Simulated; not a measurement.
How long does r²SCAN50 take for CH5BGeSe?

CH5BGeSe has 9 atoms, and is taken here with a charge of −1 and with spin multiplicity 2. A run at the r²SCAN50-D3(BJ)-ATM/pcseg-2 level (216 basis functions) finished in 5.5 s, on 4 threads of an Intel Xeon 6975P-C (Granite Rapids).

Neighbour distances include: Ge–Se 2.89 Å, C–Se 1.77 Å, B–Se 2.12 Å, Ge–C 2.00 Å. Single points, computed with an electronic-structure code. Settings: restricted open-shell. Hardware for each run: 4 threads of an Intel Xeon 6975P-C (Granite Rapids).

Method               Basis                        Energy (hartree)  Wall time  Notes
wPBEh                aug-cc-pVDZ (163 functions)  −4543.79698       4.7 s      also forces
r²SCAN50-D3(BJ)-ATM  pcseg-2 (216 functions)      −4544.47448       5.5 s

No ratio is drawn from the two times, since the runs differ in settings.

The r²SCAN50-D3(BJ)-ATM/pcseg-2 run was launched with:
    dft run in.yaml --threads 4 --pin off --events-out ev --progress --plain --max-ram 10444MiB

Times are wall-clock times, each measured once on a host shared with other jobs, which makes it rough. The program was a development build of December 2026, and later builds may differ in speed. Unless noted, its times include a search for a lower state from other starts. Results belong to these settings; their convergence is not shown here.
